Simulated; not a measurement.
What PBE and CCSD(T) cost for C2H6F4OSn

C2H6F4OSn has 14 atoms, and is taken here as neutral and with spin multiplicity 1. A run at the CCSD(T)/def2-TZVPP level finished in 15 s, on one NVIDIA H100 GPU and 4 threads of an AMD EPYC 7R13 (Zen 3).

Neighbour distances: Sn–F 1.92 Å, Sn–O 2.27 Å, C–O 1.42 Å, C–H 1.10 Å. Single points, run with an electronic-structure code. Settings: def2-TZVPP; core potential.

Method     Energy (hartree)  Dipole (D)  Wall time  Hardware                                                Notes
LDA        −764.92814        5.84        1.9 s      8 threads, Intel Xeon Platinum 8488C (Sapphire Rapids)  also forces
PBE-D4     −768.52894        5.74        2.5 s      8 threads, Intel Xeon Platinum 8488C (Sapphire Rapids)  also forces
B97M-V     −768.92948        5.78        7.8 s      8 threads, Intel Xeon Platinum 8488C (Sapphire Rapids)  also forces
r²SCAN-D4  −768.92919        5.88        3.9 s      8 threads, Intel Xeon Platinum 8488C (Sapphire Rapids)  also forces
B3LYP-D4   −769.18187        5.93        4.9 s      8 threads, Intel Xeon Platinum 8488C (Sapphire Rapids)  also forces
PBE0-D4    −768.53866        5.93        5.0 s      8 threads, Intel Xeon Platinum 8488C (Sapphire Rapids)  also forces
ωB97M-V    −768.88079        5.92        10 s       8 threads, Intel Xeon Platinum 8488C (Sapphire Rapids)  also forces
PBE-QIDH   −768.27199        –           6.8 s      8 threads, Intel Xeon Platinum 8488C (Sapphire Rapids)
MP2        −767.47878        –           5.5 s      8 threads, Intel Xeon Platinum 8488C (Sapphire Rapids)
CCSD(T)    −767.55583        –           15 s       1 × NVIDIA H100 + 4 threads, AMD EPYC 7R13 (Zen 3)

At the same numerical settings on the same kind of machine, r²SCAN-D4 took about 1.5 times as long as PBE-D4, and ωB97M-V about 3.9 times. No ratio to PBE-D4 is drawn for PBE-QIDH, MP2 or CCSD(T), since the runs differ in hardware or settings.

The MP2 run was launched with:
    dft run input.yaml --threads 8 --pin off --max-ram 18432MiB --backend cpu --events-out ev --progress --plain --runs-dir out

Each time is the wall time of a single run on a host shared with other jobs, which makes it rough. Other jobs may have used the GPU too. The program was a development build of December 2026, and later builds may differ in speed. Unless noted, its times include a search for a lower state from other starts. The results hold for the settings shown, and need not be converged.
